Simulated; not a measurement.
What PBE and MP2 cost for Ti2S6

Ti2S6 has 8 atoms, and is taken here as neutral and with spin multiplicity 3, which need not be its ground state. A run at the MP2/def2-TZVP level (312 basis functions) took 1.8 min, on 4 threads of an Arm Neoverse V2, building on an earlier run. Every run below took under five minutes.

Neighbour distances: Ti–Ti 2.86 Å, Ti–S 2.04 to 2.48 Å, S–S 2.12 Å. Single points, run with an electronic-structure code. Settings: unrestricted; no search from other starts. Hardware for each run: 4 threads of an Arm Neoverse V2.

Method     Basis                      Energy (hartree)  Correlation energy (hartree)  Wall time  Notes
PBE-D4     def2-TZVP (312 functions)  −4087.02667       –                             42 s       started from an earlier run
r²SCAN-D4  def2-TZVP (312 functions)  −4088.23861       –                             1.7 min    started from an earlier run
HF         STO-3G (90 functions)      −4039.09980       –                             3.6 s
BHLYP-D4   def2-TZVP (312 functions)  −4088.33963       –                             3.3 min    started from an earlier run
PBE0-D4    def2-TZVP (312 functions)  −4087.20923       –                             3.0 min    started from an earlier run
MP2        def2-TZVP (312 functions)  −4084.06950       −1.75563                      1.8 min    40 frozen orbitals; started from an earlier run

No ratio to PBE-D4/def2-TZVP is drawn for the higher levels, because of a start from an earlier run.

The MP2/def2-TZVP run was launched with:
    dft run in.yaml --threads 4 --pin off --events-out ev --progress --plain --max-ram 6963MiB

Times are wall-clock times, each measured once on a host shared with other jobs, which makes it rough. The times of the program are those of a development build of December 2026. The results hold for the settings shown, and need not be converged.
